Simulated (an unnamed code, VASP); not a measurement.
What PBE and G₀W₀@PBE cost for LuGaN2

The system is a crystal of composition LuGaN2. A run at the G₀W₀@PBE level (4 atoms, 4×4×4 k mesh) needed 41 min in VASP, with 1 MPI rank on an Intel Xeon.

Cell: 4 atoms, space group R-3m, edges of 5.397 Å, angles of 34.7°, 11.36 Å³ per atom. Single points, run with VASP 6.6.1. Settings: no spin polarisation.

Method       Basis                            k mesh  Gap (eV)  Pressure (GPa)  Largest force (eV/Å)  Wall time  Hardware                      Notes
PBE          PAW (Ga_d, Lu, N), 600 eV        4×4×4   1.46      5.9             0.016                 68 s       1 MPI rank, Intel Xeon        also forces, stress and fields on a grid
r²SCAN       PAW (Ga_d, Lu, N), 660 eV        4×4×4   1.91      1.5             0.100                 3.7 min    1 MPI rank, Intel Xeon        also forces, stress and fields on a grid
HSE06        PAW (Ga_d, Lu, N), 520 eV        2×2×2   2.52      1.2             0.551                 7.6 min    1 MPI rank, AMD EPYC (Zen 5)  also forces, stress and fields on a grid
G₀W₀@PBE     PAW (Ga_d_GW, Lu, N_GW), 500 eV  4×4×4   2.33      –               –                     41 min     1 MPI rank, Intel Xeon        213 bands; screening to 150 eV; PRECFOCK = Fast
G₀W₀@r²SCAN  PAW (Ga_d_GW, Lu, N_GW), 500 eV  4×4×4   2.51      –               –                     20 min     1 MPI rank, Intel Xeon        84 bands; screening to 150 eV; PRECFOCK = Fast

No ratio to PBE is drawn for the higher levels, since the runs differ in hardware or settings. The 2.33 eV of G₀W₀@PBE is a quasiparticle gap; its starting point has 1.46 eV. The times of r²SCAN and HSE06 include a first step with PBE, which took 61 s and 17 s. Of the 20 min for G₀W₀@r²SCAN, the GW step itself took 15 min.

The cell is the same as above. Single points with forces and stress, run with the unnamed code. Settings: no spin polarisation.

Method  Basis        k mesh    Gap (eV)  Pressure (GPa)  Largest force (eV/Å)  Notes
PBE     PAW, 420 eV  6×6×6     1.48      5.1             0.055
r²SCAN  PAW, 500 eV  10×10×10  1.91      0.0             0.000                 also bands on a path
PBE0    PAW, 420 eV  6×6×6     3.36      0.3             0.121                 also bands on a path

No ratio to PBE is drawn for r²SCAN or PBE0, since the runs differ in hardware and settings. From PBE to PBE0 the gap goes from 1.48 to 3.36 eV.

Starting cell: 4 atoms, space group R-3m, edges of 5.436 Å, angles of 34.8°, 11.67 Å³ per atom. Relaxation of cell and atoms, run with the unnamed code. Further output: fields on a grid. Settings: plane waves to 500 eV with PAW; an 8×8×8 k mesh; no spin polarisation; r²SCAN. Result: relaxed volume 11.36 Å³/atom, gap 1.91 eV.

Each step of the G₀W₀@PBE run was launched with:
    mpirun -np 1 vasp_std > vasp.out

Times are wall-clock times, each measured once on a shared host, where other jobs can slow it. The unnamed code was a development build of December 2026. Gaps are read on the k mesh, which can miss the band edges. The 2×2×2 mesh is coarse, and a denser one would cost more. Results belong to these settings; their convergence is not shown here.
